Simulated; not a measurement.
The cost of calculations on CH6O2Si2

CH6O2Si2 has 11 atoms, and is taken here as neutral and with spin multiplicity 1. A run at the CCSD(T)/def2-TZVPP level (261 basis functions) finished in 96 s, on 4 threads of an Intel Xeon Platinum 8488C (Sapphire Rapids). Every run below took under five minutes.

Neighbour distances include: Si–Si 2.77 Å, Si–O 1.65 Å, Si–C 1.91 Å, C–O 1.43 Å. Single points, run with an electronic-structure code. Hardware for each run: 4 threads of an Intel Xeon Platinum 8488C (Sapphire Rapids).

Method     Basis                       Energy (hartree)  Correlation energy (hartree)  HOMO–LUMO gap (eV)  Dipole (D)  Wall time  Notes
PBE-D4     def2-TZVPP (261 functions)  −770.85022        –                             5.75                1.09        2.1 s      also forces
r²SCAN-D4  def2-TZVPP (261 functions)  −771.21787        –                             6.47                1.13        3.6 s      also forces
B3LYP-D4   def2-TZVPP (261 functions)  −771.42682        –                             7.68                1.18        4.6 s      also forces
PBE0-D4    def2-TZVPP (261 functions)  −770.91639        –                             8.13                –           2.9 s
ωB97X-V    def2-TZVPP (261 functions)  −771.21523        –                             12.57               –           6.5 s
B2PLYP     def2-TZVPP (261 functions)  −770.99392        –                             –                   –           5.5 s      13 frozen orbitals
MP2        def2-QZVPP (491 functions)  −770.15462        −0.93940                      –                   –           25 s       13 frozen orbitals
CCSD(T)    def2-TZVPP (261 functions)  −770.13257        −0.94567                      –                   –           96 s       13 frozen orbitals

With matching settings and hardware, r²SCAN-D4/def2-TZVPP took about 1.7 times as long as PBE-D4/def2-TZVPP, and B3LYP-D4/def2-TZVPP about 2.1 times. No ratio to PBE-D4/def2-TZVPP is drawn for the other higher levels, since the runs differ in settings.

The CCSD(T)/def2-TZVPP run was launched with:
    dft run in.yaml --threads 4 --pin off --events-out ev --progress --plain --max-ram 10444MiB

Times are wall-clock times, each measured once on a host shared with other jobs, which makes it rough. The program was a development build of December 2026, and later builds may differ in speed. Unless noted, its times include a search for a lower state from other starts. Results belong to these settings; their convergence is not shown here.
